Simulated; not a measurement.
C4H5F3Se at 3 levels of theory: results, times and hardware

C4H5F3Se (SMILES CC(C=[Se])C(F)(F)F) has 13 atoms, and is taken here as neutral and with spin multiplicity 1. A run at the CCSD(T)/def2-SVP level (155 basis functions) took 79 s, on 4 threads of an Arm Neoverse V1.

Neighbour distances: C–Se 1.76 Å, C–F 1.34 to 1.35 Å, C–C 1.50 to 1.54 Å, C–H 1.10 Å. Single points, computed with an electronic-structure code. Each one ran with 4 threads of an Arm Neoverse V1.

Method   Basis                       Energy (hartree)  Correlation energy (hartree)  Wall time  Notes
MP2      def2-TZVPP (335 functions)  −2854.39109       −1.67302                      14 s       16 frozen orbitals
CCSD(T)  def2-SVP (155 functions)    −2853.28549       −1.40969                      79 s       16 frozen orbitals

No cost ratio is given, since the runs differ in settings.

Another geometry was used too. Neighbour distances: C–Se 1.74 Å, C–F 1.34 Å, C–C 1.49 to 1.53 Å, C–H 1.09 Å. Single point, run with an electronic-structure code. Settings: def2-SVP (155 functions); no search from other starts. r²SCAN-D4 took 2.6 s on 4 threads of an Arm Neoverse V1. Result: energy −2855.64880 hartree.

The CCSD(T)/def2-SVP run was launched with:
    dft run input.yaml --threads 4 --pin off --max-ram 7830MiB --events-out events.jsonl --progress --plain --runs-dir runs

Times are wall-clock times, each measured once on a host shared with other jobs, which makes it rough. The program was a development build of December 2026, and later builds may differ in speed. Unless noted, its times include a search for a lower state from other starts. The results hold for the settings shown, and need not be converged.
